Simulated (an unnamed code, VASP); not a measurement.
# What r²SCAN cost for GaH2

The system is a crystal of composition GaH2. A relaxation of cell and atoms at the r²SCAN level (3 atoms, 8×8×8 k mesh) finished in 15 s in the unnamed code, on 1 thread of an Arm Neoverse V2.

Starting cell: 3 atoms, space group Fm-3m, edges of 2.705 Å, angles of 60°, 4.66 Å³ per atom. Relaxation of cell and atoms, run with the unnamed code. Settings: plane waves to 500 eV with PAW; an 8×8×8 k mesh; no spin polarisation. r²SCAN took 15 s on 1 thread of an Arm Neoverse V2. Result: relaxed volume 8.98 Å³/atom, no gap.

Starting cell: 3 atoms, space group Fm-3m, edges of 3.452 Å, angles of 60°, 9.70 Å³ per atom. Relaxation of cell and atoms, run with VASP 6.6.1. Settings: plane waves to 600 eV with PAW (Ga_d, H); a 16×16×16 k mesh; no spin polarisation. PBE result: relaxed volume 9.30 Å³/atom, no gap.

The r²SCAN run was launched with `dft run input.yaml --threads 1 --pin off --max-ram 2560MiB --backend cpu --events-out ev --progress --plain --runs-dir out`.

Each time is the wall time of a single run on a host shared with other jobs, which makes it rough. The unnamed code was a development build of December 2026, and later builds may differ in speed. The results hold for the settings shown, and need not be converged.
